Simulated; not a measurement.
# How long does r²SCAN take for C6H11Al?

C6H11Al (SMILES C=C[C]([AlH2])=CCC) has 18 atoms, and is taken here as neutral and with spin multiplicity 1. A run at the r²SCAN-D4/def2-SVP level (157 basis functions) needed 3.6 s, on 2 threads of an Intel Xeon at 2.7 GHz. Every run below took under ten seconds.

Neighbour distances: Al–C 2.00 Å, C–C 1.33 to 1.53 Å, Al–H 1.55 to 1.56 Å, C–H 1.08 to 1.10 Å. Single points, run with an electronic-structure code. Each run used 2 threads of an Intel Xeon at 2.7 GHz.

| Method | Basis | Energy (hartree) | HOMO–LUMO gap (eV) | Wall time | Notes |
| --- | --- | --- | --- | --- | --- |
| r²SCAN-D4 | def2-SVP (157 functions) | −477.20041 | 3.70 | 3.6 s | no search from other starts |
| HF | STO-3G (50 functions) | −469.77507 | – | 0.57 s |  |

No cost ratio is given, since the runs differ in settings.

The r²SCAN-D4/def2-SVP run was launched with `dft run input.yaml --threads 2 --pin off --max-ram 5220MiB --events-out events.jsonl --progress --plain --runs-dir runs`.

Times are wall-clock times, each measured once on a shared host, where other jobs can slow it. The program was a development build of December 2026, and later builds may differ in speed. Unless noted, its times include a search for a lower state from other starts. Results belong to these settings; their convergence is not shown here.
